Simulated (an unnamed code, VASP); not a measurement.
# Timings for FeCuS2: PBE and r²SCAN

The system is a crystal of composition FeCuS2. A run at the r²SCAN level (4 atoms, 6×6×6 k mesh) took 5.0 min in the unnamed code, on 1 thread of an Arm Neoverse V1.

Cell: 4 atoms, space group R3m, edges of 6.242 Å, angles of 31.7°, 14.91 Å³ per atom. Single point with forces, stress and populations, computed with the unnamed code. Settings: plane waves to 500 eV with PAW; a 6×6×6 k mesh; spin-polarised. r²SCAN took 5.0 min on 1 thread of an Arm Neoverse V1. Result: gap 0.29 eV, pressure 1.4 GPa, net moment 1.00 μB.

The cell is the same as above. Single point with forces, stress, populations and fields on a grid, run with VASP 6.6.1. Settings: plane waves to 600 eV with PAW (Cu, Fe, S); a 6×6×6 k mesh; spin-polarised; PBE. Result: no gap, pressure 0.5 GPa, largest force 0.082 eV/Å, net moment 0.98 μB.

The r²SCAN run was launched with `dft run input.yaml --threads 1 --pin off --max-ram 2560MiB --backend cpu --events-out ev --progress --plain --runs-dir out`.

Each time is the wall time of a single run on a host shared with other jobs, which makes it rough. The unnamed code was a development build of December 2026, and later builds may differ in speed. Gaps are read on the k mesh, which can miss the band edges. Some runs may not have reached the lowest state. The results hold for the settings shown, and need not be converged.
